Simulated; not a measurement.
# The cost of calculations on CH3BBrMg

CH3BBrMg has 7 atoms, and is taken here as neutral and with spin multiplicity 2. A run at the r²SCAN-D4/def2-SVP level (93 basis functions) took 4.2 s, on 2 threads of an Arm Neoverse V1. Every run below took under ten seconds.

Neighbour distances include: Mg–Br 3.15 Å, B–Br 1.89 Å, Mg–C 2.29 Å, Mg–B 2.58 Å. No bond of normal length joins CHBBrMg, H and H, which come within 0.85 Å. Single points, computed with an electronic-structure code. Settings: unrestricted. Hardware for each run: 2 threads of an Arm Neoverse V1.
- r²SCAN-D4 (def2-SVP, 93 functions; no search from other starts): 4.2 s; energy −2838.40207 hartree
- HF (STO-3G, 40 functions): 0.91 s; energy −2805.13750 hartree

No cost ratio is given, since the runs differ in settings.

The r²SCAN-D4/def2-SVP run was launched with `dft run input.yaml --threads 2 --pin off --max-ram 4350MiB --events-out events.jsonl --progress --plain --runs-dir runs`.

Each time is the wall time of a single run on a shared host, where other jobs can slow it. The program was a development build of December 2026, and later builds may differ in speed. Unless noted, its times include a search for a lower state from other starts. Results belong to these settings; their convergence is not shown here.
